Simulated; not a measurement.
# C4K: results and run times by method

C4K has 5 atoms, and is taken here with a charge of −1 and with spin multiplicity 3, which need not be its ground state. A run at the PBE0-D4/def2-TZVPD level (184 basis functions) needed 17 s, on 2 threads of an Arm Neoverse V2. Every run below took under a minute.

Neighbour distances: K–C 2.82 to 3.07 Å, C–C 1.29 to 1.34 Å. Single points, run with an electronic-structure code. Settings: def2-TZVPD (184 functions); unrestricted; no search from other starts. Each run used 2 threads of an Arm Neoverse V2.

| Method | Energy (hartree) | Wall time | Notes |
| --- | --- | --- | --- |
| PBE-D4 | −751.80680 | 13 s | started from an earlier run |
| r²SCAN-D4 | −752.08713 | 38 s | started from an earlier run |
| PBE0-D4 | −751.84996 | 17 s |  |

No ratio to PBE-D4 is drawn for r²SCAN-D4 or PBE0-D4, because of different settings or a start from an earlier run. The highest filled level lies above zero in at least one run, where the extra charge is then held only by the finite basis.

The PBE0-D4 run was launched with `dft run in.yaml --threads 2 --pin off --events-out ev --progress --plain --max-ram 4352MiB`.

Each time is the wall time of a single run on a shared host, where other jobs can slow it. The program was a development build of December 2026, and later builds may differ in speed. The results hold for the settings shown, and need not be converged.
